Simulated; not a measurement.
# Timings for C3H9AlS3: LDA, CCSD(T) and more

C3H9AlS3 (SMILES C[S][Al]([S]C)[S]C) has 16 atoms, and is taken here as neutral and with spin multiplicity 1. A run at the CCSD(T)/def2-TZVPP level (387 basis functions) needed 27 s, on one NVIDIA H100 GPU and 2 threads of an AMD EPYC 7R13 (Zen 3).

Neighbour distances: Al–S 2.17 Å, C–S 1.82 Å, C–H 1.09 Å. Single points, computed with an electronic-structure code. Hardware for each run: one NVIDIA H100 GPU and 2 threads of an AMD EPYC 7R13 (Zen 3).

| Method | Basis | Energy (hartree) | Correlation energy (hartree) | HOMO–LUMO gap (eV) | Wall time | Notes |
| --- | --- | --- | --- | --- | --- | --- |
| LDA | def2-TZVPP (387 functions) | −1550.65927 | – | 4.50 | 4.3 s |  |
| revPBE-D4 | def2-TZVPP (387 functions) | −1556.69770 | – | 4.67 | 5.0 s |  |
| B97M-V | def2-TZVPP (387 functions) | −1556.60610 | – | 5.19 | 8.0 s |  |
| r²SCAN-D4 | def2-TZVPP (387 functions) | −1556.78699 | – | 5.14 | 7.0 s | also forces |
| HSE06-D4 | def2-TZVPP (387 functions) | −1556.26385 | – | 5.77 | 5.5 s |  |
| PBE0-D4 | def2-TZVPP (387 functions) | −1556.30024 | – | 6.53 | 6.5 s |  |
| r²SCAN0-D4 | def2-TZVPP (387 functions) | −1556.76144 | – | 6.85 | 4.3 s |  |
| B2PLYP | def2-TZVPP (387 functions) | −1556.34777 | – | – | 5.5 s | 23 frozen orbitals |
| MP2 | def2-QZVPP (721 functions) | −1554.83732 | −1.21615 | – | 11 s | 23 frozen orbitals |
| RPA@PBE | def2-TZVPP (387 functions) | −1555.41236 | −1.91942 | – | 6.0 s | 23 frozen orbitals |
| CCSD(T) | def2-TZVPP (387 functions) | −1554.84271 | −1.26729 | – | 27 s | 23 frozen orbitals |

No ratio to LDA/def2-TZVPP is drawn for the higher levels, because of different settings or a GPU on a shared host. A busy host probably lengthened the run of B2PLYP/def2-TZVPP.

The CCSD(T)/def2-TZVPP run was launched with `dft run in.yaml --threads 2 --pin off --events-out ev --progress --plain --max-ram 22528MiB --backend cuda --devices 0, --max-vram 18GiB`.

Each time is the wall time of a single run on a shared host, where other jobs can slow it. Other jobs may have used the GPU too. The program was a development build of December 2026, and later builds may differ in speed. Unless noted, its times include a search for a lower state from other starts. Results belong to these settings; their convergence is not shown here.
